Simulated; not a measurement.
# The cost of calculations on CH3PSi2

CH3PSi2 (SMILES C[Si]1=[Si]=P1) has 7 atoms, and is taken here as neutral and with spin multiplicity 1. A run at the CCSD(T)/def2-TZVP level (160 basis functions) finished in 17 s, on 2 threads of an Intel Xeon Platinum 8259CL (Cascade Lake).

Neighbour distances: Si–P 2.11 to 2.28 Å, Si–Si 2.25 Å, Si–C 1.87 Å, C–H 1.10 Å. Single points, computed with an electronic-structure code. Each run used 2 threads of an Intel Xeon Platinum 8259CL (Cascade Lake).

| Method | Basis | Energy (hartree) | Correlation energy (hartree) | HOMO–LUMO gap (eV) | Dipole (D) | Wall time | Notes |
| --- | --- | --- | --- | --- | --- | --- | --- |
| PBE0 | def2-TZVPD (193 functions) | −959.83771 | – | 3.71 | 3.02 | 6.3 s | also forces |
| CCSD(T) | def2-TZVP (160 functions) | −958.79916 | −0.58970 | – | – | 17 s | 16 frozen orbitals |

No ratio is drawn from the two times, since the runs differ in settings.

Another geometry was used too. Neighbour distances: Si–P 2.19 to 2.22 Å, Si–Si 2.30 Å, Si–C 1.92 Å, C–H 1.09 Å. Single point, run with an electronic-structure code. Settings: def2-SVP (83 functions); no search from other starts. r²SCAN-D4 took 1.4 s on 2 threads of an Intel Xeon Platinum 8259CL (Cascade Lake). Result: energy −959.79063 hartree, HOMO–LUMO gap 2.35 eV.

The CCSD(T)/def2-TZVP run was launched with `dft run input.yaml --threads 2 --pin off --max-ram 4350MiB --events-out events.jsonl --progress --plain --runs-dir runs`.

Times are wall-clock times, each measured once on a host shared with other jobs, which makes it rough. The times of the program are those of a development build of December 2026. Unless noted, its times include a search for a lower state from other starts. The results hold for the settings shown, and need not be converged.
